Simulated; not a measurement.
What PBE and r²SCAN cost for TaW2Ge3

The system is a crystal of composition TaW2Ge3. A run at the r²SCAN level (6 atoms, 8×8×8 k mesh) finished in 31 s, on 1 thread of an Intel Xeon 6975P-C (Granite Rapids). Every run below took under five minutes.

Cell: 6 atoms, space group Cmmm, edges of 5.495, 5.495 and 4.362 Å, angles of 90°, 90° and 120.3°, 18.95 Å³ per atom. Single points with forces and stress, run with an electronic-structure code. Settings: an 8×8×8 k mesh; no spin polarisation. Each run used 1 thread of an Intel Xeon 6975P-C (Granite Rapids).

Method  Basis        Gap (eV)  Pressure (GPa)  Largest force (eV/Å)  Wall time  Notes
PBE     PAW, 420 eV  none      0.0             0.001                 1.7 min    also bands on a path, DOS, Bader charges, populations and fields on a grid
r²SCAN  PAW, 500 eV  none      −3.3            0.026                 31 s

No ratio is drawn from the two times, since the runs differ in settings.

The r²SCAN run was launched with:
    dft run input.yaml --threads 1 --pin off --max-ram 2560MiB --backend cpu --events-out ev --progress --plain --runs-dir out

Times are wall-clock times, each measured once on a shared host, where other jobs can slow it. The times of the program are those of a development build of December 2026. The results hold for the settings shown, and need not be converged.
